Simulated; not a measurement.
# What PBE and CCSDT(Q) cost for GaBP

GaBP has 3 atoms, and is taken here as neutral and with spin multiplicity 4, which need not be its ground state. A run at the CCSDT(Q)/cc-pVDZ level (59 basis functions) finished in 83 s, on 1 thread of an Arm Neoverse V1. Every run below took under five minutes.

Neighbour distances: Ga–P 2.62 Å, Ga–B 2.07 Å, B–P 1.70 Å. Single points, computed with an electronic-structure code. Settings: cc-pVDZ (59 functions). Each one ran with 1 thread of an Arm Neoverse V1.

| Method | Energy (hartree) | Correlation energy (hartree) | Dipole (D) | Wall time | Notes |
| --- | --- | --- | --- | --- | --- |
| LDA | −2286.29607 | – | – | 6.0 s | unrestricted |
| PBE | −2290.38332 | – | – | 11 s | unrestricted |
| r²SCAN | −2290.81648 | – | 2.01 | 27 s | unrestricted; also forces |
| HF | −2288.50922 | – | – | 4.8 s | unrestricted |
| B3LYP | −2290.93268 | – | – | 4.0 s | unrestricted |
| PBE0 | −2290.45204 | – | 2.18 | 4.7 s | unrestricted; also forces |
| ωB97X-V | −2290.60749 | – | – | 16 s | unrestricted |
| B2PLYP | −2290.28734 | – | – | 6.5 s | 20 frozen orbitals; unrestricted |
| RPA@PBE | −2288.84709 | −0.37310 | – | 19 s | 20 frozen orbitals; unrestricted |
| CCSD(T) | −2288.77151 | −0.27304 | – | 42 s | 15 frozen orbitals; restricted open-shell; also forces |
| CCSDT(Q) | −2288.75445 | −0.24523 | – | 83 s | 20 frozen orbitals; unrestricted |

No ratio to PBE is drawn for the higher levels, because of different settings or searches for a lower state. The T1 diagnostic reaches 0.048, so coupled cluster is less dependable here than usual.

The CCSDT(Q) run was launched with `dft run in.yaml --threads 1 --pin off --events-out ev --progress --plain --max-ram 2393MiB`.

Each time is the wall time of a single run on a shared host, where other jobs can slow it. The program was a development build of December 2026, and later builds may differ in speed. Unless noted, its times include a search for a lower state from other starts. Results belong to these settings; their convergence is not shown here.
